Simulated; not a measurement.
# How long does r²SCANh take for CH6GeSSi?

CH6GeSSi has 10 atoms, and is taken here with a charge of +1 and with spin multiplicity 2. A run at the r²SCANh/aug-cc-pVDZ level (167 basis functions) needed 47 s, on 4 threads of an Arm Neoverse V2.

Neighbour distances include: Ge–S 2.22 Å, Ge–Si 2.30 Å, Ge–C 2.00 Å, Si–C 1.88 Å. Single point with forces, run with an electronic-structure code. Settings: pcseg-2 (225 functions); unrestricted; no search from other starts. r²SCAN+rVV10 took 8.0 s on 4 threads of an Arm Neoverse V2. Result: energy −2805.96301 hartree.

Another geometry was used too. Neighbour distances: Ge–S 2.77 Å, Ge–Si 2.88 Å, S–H 1.68 Å. No bond of normal length joins its 7 pieces, which come within 1.36 Å. The geometry need not be a minimum. Single point, computed with an electronic-structure code. Settings: aug-cc-pVDZ (167 functions); unrestricted. r²SCANh took 47 s on 4 threads of an Arm Neoverse V2. Result: energy −2805.67258 hartree.

The r²SCANh/aug-cc-pVDZ run was launched with `dft run in.yaml --threads 4 --pin off --events-out ev --progress --plain --max-ram 10444MiB`.

Each time is the wall time of a single run on a host shared with other jobs, which makes it rough. The times of the program are those of a development build of December 2026. Unless noted, its times include a search for a lower state from other starts. The results hold for the settings shown, and need not be converged.
